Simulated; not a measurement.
The cost of calculations on Mg3S2

Mg3S2 has 5 atoms, and is taken here with a charge of +1 and with spin multiplicity 2. A run at the CCSD(T)/def2-SVP level (90 basis functions) finished in 14 s, on 4 threads of an Arm Neoverse V1, building on an earlier run. Every run below took under a minute.

Neighbour distances: Mg–S 2.44 Å, Mg–Mg 2.97 Å. Single points, run with an electronic-structure code. Settings: unrestricted; no search from other starts. Each one ran with 4 threads of an Arm Neoverse V1.

Method     Basis                      Energy (hartree)  Correlation energy (hartree)  Wall time  Notes
PBE-D4     def2-TZVP (170 functions)  −1395.87761       –                             3.5 s      started from an earlier run; also forces
r²SCAN-D4  def2-TZVP (170 functions)  −1396.45418       –                             8.0 s      started from an earlier run
HF         STO-3G (45 functions)      −1377.66270       –                             0.40 s
HSE06-D4   def2-TZVP (170 functions)  −1395.96190       –                             4.8 s      started from an earlier run
PBE0-D4    def2-TZVP (170 functions)  −1395.99162       –                             5.5 s      started from an earlier run
ωB97X-V    def2-TZVP (170 functions)  −1396.33088       –                             19 s       started from an earlier run
MP2        def2-TZVP (170 functions)  −1394.77112       −0.91117                      3.4 s      13 frozen orbitals; started from an earlier run
CCSD(T)    def2-SVP (90 functions)    −1393.76210       −0.38621                      14 s       13 frozen orbitals; started from an earlier run

No ratio to PBE-D4/def2-TZVP is drawn for the higher levels, since the runs differ in settings.

The CCSD(T)/def2-SVP run was launched with:
    dft run in.yaml --threads 4 --pin off --events-out ev --progress --plain --max-ram 4787MiB

Times are wall-clock times, each measured once on a host shared with other jobs, which makes it rough. The program was a development build of December 2026, and later builds may differ in speed. The results hold for the settings shown, and need not be converged.
